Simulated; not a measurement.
# How long does CCSD(T) take for C4H6BNO?

C4H6BNO (SMILES Bc1ccc(N)o1) has 13 atoms, and is taken here as neutral and with spin multiplicity 1. A run at the CCSD(T)/def2-SVP level (128 basis functions) finished in 26 s, on 2 threads of an Intel Xeon at 2.7 GHz.

Neighbour distances include: C–O 1.34 to 1.42 Å, C–N 1.36 Å, C–C 1.40 to 1.41 Å, B–C 1.50 Å. Single points, computed with an electronic-structure code. Each run used 2 threads of an Intel Xeon at 2.7 GHz.
- MP2 (def2-TZVPP, 301 functions; 7 frozen orbitals): 13 s; energy −310.21800 hartree, correlation energy −1.16895 hartree
- CCSD(T) (def2-SVP, 128 functions; 7 frozen orbitals): 26 s; energy −309.73035 hartree, correlation energy −1.03184 hartree

No ratio is drawn from the two times, since the runs differ in settings.

Another geometry was used too. Neighbour distances include: C–O 1.33 to 1.39 Å, C–N 1.37 Å, C–C 1.38 to 1.40 Å, B–C 1.51 Å. Single point, computed with an electronic-structure code. Settings: def2-SVP (128 functions); no search from other starts. r²SCAN-D4 took 2.7 s on 2 threads of an Intel Xeon at 2.7 GHz. Result: energy −310.43209 hartree, HOMO–LUMO gap 3.36 eV.

The CCSD(T)/def2-SVP run was launched with `dft run input.yaml --threads 2 --pin off --max-ram 5220MiB --events-out events.jsonl --progress --plain --runs-dir runs`.

Each time is the wall time of a single run on a shared host, where other jobs can slow it. The program was a development build of December 2026, and later builds may differ in speed. Unless noted, its times include a search for a lower state from other starts. Results belong to these settings; their convergence is not shown here.
